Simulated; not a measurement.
# Zr5 at 8 levels of theory: results, times and hardware

Zr5 has 5 atoms, and is taken here with a charge of +1 and with spin multiplicity 2. A run at the RPA@PBE/def2-TZVP level (200 basis functions) needed 29 s, on 4 threads of an Arm Neoverse V1, building on an earlier run.

Neighbour distances: Zr–Zr 2.75 to 2.87 Å. Single points, computed with an electronic-structure code. Settings: unrestricted; no search from other starts. Each one ran with 4 threads of an Arm Neoverse V1.

| Method | Basis | Energy (hartree) | Correlation energy (hartree) | Wall time | Notes |
| --- | --- | --- | --- | --- | --- |
| LDA | def2-TZVP (200 functions) | −234.40083 | – | 16 s | core potential; started from an earlier run |
| PBE-D4 | def2-TZVP (200 functions) | −234.98879 | – | 35 s | core potential; started from an earlier run; also forces |
| B97M-V | def2-TZVP (200 functions) | −234.89253 | – | 2.9 min | core potential; started from an earlier run |
| r²SCAN-D4 | def2-TZVP (200 functions) | −234.97147 | – | 85 s | core potential; started from an earlier run |
| HF | STO-3G (135 functions) | −17515.80393 | – | 30 s |  |
| PBE0-D4 | def2-TZVP (200 functions) | −234.79300 | – | 42 s | core potential; started from an earlier run |
| MP2 | def2-TZVP (200 functions) | −233.59772 | −1.45932 | 25 s | no frozen orbitals; core potential; started from an earlier run |
| RPA@PBE | def2-TZVP (200 functions) | −234.30045 | −2.38331 | 29 s | no frozen orbitals; core potential; started from an earlier run |

No ratio to PBE-D4/def2-TZVP is drawn for the higher levels, since the runs differ in settings. ⟨S²⟩ of the unrestricted determinant reaches 6.20, against 0.75 for a pure spin state.

The RPA@PBE/def2-TZVP run was launched with `dft run in.yaml --threads 4 --pin off --events-out ev --progress --plain --max-ram 8704MiB`.

Times are wall-clock times, each measured once on a shared host, where other jobs can slow it. The times of the program are those of a development build of December 2026. The results hold for the settings shown, and need not be converged.
